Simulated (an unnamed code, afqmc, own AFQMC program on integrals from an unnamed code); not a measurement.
VNH3: results and run times by method

VNH3 has 5 atoms, and is taken here with a charge of +1 and with spin multiplicity 5, which need not be its ground state. A run at the CCSD(T)/def2-QZVPP level (240 basis functions) needed 63 s in the unnamed code, on one NVIDIA H100 GPU and 1 thread of an AMD EPYC 7R13 (Zen 3). Every run below took under five minutes.

Neighbour distances: V–N 2.14 Å, N–H 1.02 Å. Single points, run with the unnamed code.

Method     Basis                       Energy (hartree)  Correlation energy (hartree)  Wall time  Hardware                                           Notes
PBE        def2-SVP (60 functions)     −999.81666        –                             37 s       1 thread, Arm Neoverse V1                          unrestricted
r²SCAN     def2-SVP (60 functions)     −1000.06819       –                             65 s       1 thread, AMD EPYC 7R13 (Zen 3)                    unrestricted
HF         def2-SVP (60 functions)     −998.76088        –                             6.5 s      1 thread, Arm Neoverse V1                          unrestricted
B3LYP      def2-SVP (60 functions)     −1000.14453       –                             31 s       1 thread, Arm Neoverse V1                          unrestricted
CAM-B3LYP  def2-SVP (60 functions)     −1000.13641       –                             24 s       1 thread, Arm Neoverse V1                          unrestricted
PBE0       def2-SVP (60 functions)     −999.85837        –                             21 s       1 thread, AMD EPYC 7R13 (Zen 3)                    unrestricted
B2PLYP     def2-SVP (60 functions)     −999.79942        –                             33 s       1 thread, Arm Neoverse V1                          10 frozen orbitals; unrestricted
MP2        def2-SVP (60 functions)     −998.97102        −0.21353                      14 s       1 thread, Arm Neoverse V1                          10 frozen orbitals; restricted open-shell; also forces
RPA@PBE    def2-SVP (60 functions)     −999.14712        −0.41504                      48 s       1 thread, Arm Neoverse V1                          10 frozen orbitals; unrestricted
CCSD(T)    def2-TZVPP (137 functions)  −999.25671        −0.30781                      20 s       1 × NVIDIA H100 + 1 thread, AMD EPYC 7R13 (Zen 3)  10 frozen orbitals; unrestricted
CCSD(T)    def2-QZVPP (240 functions)  −999.29491        −0.32540                      63 s       1 × NVIDIA H100 + 1 thread, AMD EPYC 7R13 (Zen 3)  10 frozen orbitals; unrestricted
CCSDT(Q)   def2-SVP (60 functions)     −999.00402        −0.24314                      3.2 min    1 thread, Arm Neoverse V1                          10 frozen orbitals; unrestricted

No ratio to PBE/def2-SVP is drawn for the higher levels, because of different hardware or settings or searches for a lower state. The T1 diagnostic reaches 0.062, so coupled cluster is less dependable here than usual.

The geometry is the same as above. Single point, run with afqmc (an in-house AFQMC program). Settings: def2-SVP (60 functions); unrestricted; 12 correlated electrons; integrals made beforehand. AFQMC/HF (phaseless, with the HF trial state; statistical error 1.01 millihartree) on one NVIDIA H100 GPU and 2 threads of an AMD EPYC 7R13 (Zen 3): energy −999.00245 hartree.

Another geometry was used too. Neighbour distances: V–N 2.14 Å, N–H 0.99 to 1.05 Å. The geometry need not be a minimum. Single points, run with the unnamed code. Each one ran with 1 thread of an Arm Neoverse V1.

Method           Basis                    Energy (hartree)  Wall time  Notes
PBE              def2-SVP (60 functions)  −999.81211        30 s       unrestricted
SC-NEVPT2(10,8)  STO-3G (26 functions)    −988.51430        11 s       frozen core; restricted open-shell; also forces

No ratio is drawn from the two times, since the runs differ in settings.

The CCSD(T)/def2-QZVPP run was launched with:
    dft run in.yaml --threads 1 --pin off --events-out ev --progress --plain --max-ram 24576MiB --backend cuda --devices 0, --max-vram 18GiB

Times are wall-clock times, each measured once on a host shared with other jobs, which makes it rough. Other jobs may have used the GPU too. The unnamed code was a development build of December 2026, and later builds may differ in speed. Unless noted, its times include a search for a lower state from other starts. The results hold for the settings shown, and need not be converged.
